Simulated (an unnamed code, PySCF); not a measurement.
# Timings for C4H4F2O: PBE, PBE0 and more

C4H4F2O (SMILES FC1C=COC1F) has 11 atoms, and is taken here as neutral and with spin multiplicity 1. An NMR calculation at the PBE0/pcSseg-1 level (139 basis functions) needed 20 s in PySCF, on 1 thread of an Arm Neoverse V1.

Neighbour distances: C–F 1.35 to 1.37 Å, C–O 1.36 to 1.40 Å, C–C 1.33 to 1.55 Å, C–H 1.09 to 1.11 Å. NMR calculations, computed with PySCF 2.14.0 (with in-house routines). Settings: pcSseg-1 (139 functions); density fitting. Hardware for each run: 1 thread of an Arm Neoverse V1.
- KT2: 21 s; mean C shielding 71.6 ppm, mean H shielding 25.44 ppm, HOMO–LUMO gap 4.83 eV
- PBE: 20 s; mean C shielding 63.1 ppm, mean H shielding 25.42 ppm, HOMO–LUMO gap 4.77 eV
- B97-2: 18 s; mean C shielding 69.4 ppm, mean H shielding 25.64 ppm, HOMO–LUMO gap 6.75 eV
- CAM-B3LYP: 26 s; mean C shielding 63.9 ppm, mean H shielding 25.57 ppm, HOMO–LUMO gap 9.57 eV
- PBE0: 20 s; mean C shielding 68.2 ppm, mean H shielding 25.51 ppm, HOMO–LUMO gap 7.06 eV

With matching settings and hardware, PBE0 took about as long as PBE.

Another geometry was used too. Neighbour distances: C–F 1.37 Å, C–O 1.37 to 1.39 Å, C–C 1.32 to 1.56 Å, C–H 1.07 to 1.10 Å. Single point, run with the unnamed code. Settings: def2-SVP (118 functions); no search from other starts; r²SCAN-D4 on 2 threads of an Arm Neoverse V1. Result: energy −429.16132 hartree.

The r²SCAN-D4/def2-SVP run was launched with `dft run input.yaml --threads 2 --pin off --max-ram 4350MiB --events-out events.jsonl --progress --plain --runs-dir runs`.

Each time is the wall time of a single run on a host shared with other jobs, which makes it rough. Results belong to these settings; their convergence is not shown here.
